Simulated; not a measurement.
Timings for CH4CaFN: r²SCAN and PBE0

CH4CaFN has 8 atoms, and is taken here as neutral and with spin multiplicity 3, which need not be its ground state. A run at the PBE0/def2-TZVPD level (186 basis functions) took 6.9 s, on 2 threads of an Arm Neoverse V1. Every run below took under ten seconds.

Neighbour distances include: Ca–F 1.98 Å, Ca–N 2.14 Å, Ca–C 2.93 Å, C–N 1.44 Å. Single point, computed with an electronic-structure code. Settings: def2-TZVPD (186 functions); unrestricted. PBE0 took 6.9 s on 2 threads of an Arm Neoverse V1. Result: energy −872.36947 hartree.

Another geometry was used too. Neighbour distances include: Ca–F 1.87 Å, Ca–N 2.19 Å, Ca–C 2.98 Å, C–N 1.45 Å. Single point, computed with an electronic-structure code. Settings: def2-SVP (86 functions); unrestricted; no search from other starts. r²SCAN-D4 took 3.9 s on 2 threads of an Arm Neoverse V1. Result: energy −872.30792 hartree.

The PBE0/def2-TZVPD run was launched with:
    dft run input.yaml --threads 2 --pin off --max-ram 4350MiB --events-out events.jsonl --progress --plain --runs-dir runs

Each time is the wall time of a single run on a shared host, where other jobs can slow it. The times of the program are those of a development build of December 2026. Unless noted, its times include a search for a lower state from other starts. Results belong to these settings; their convergence is not shown here.
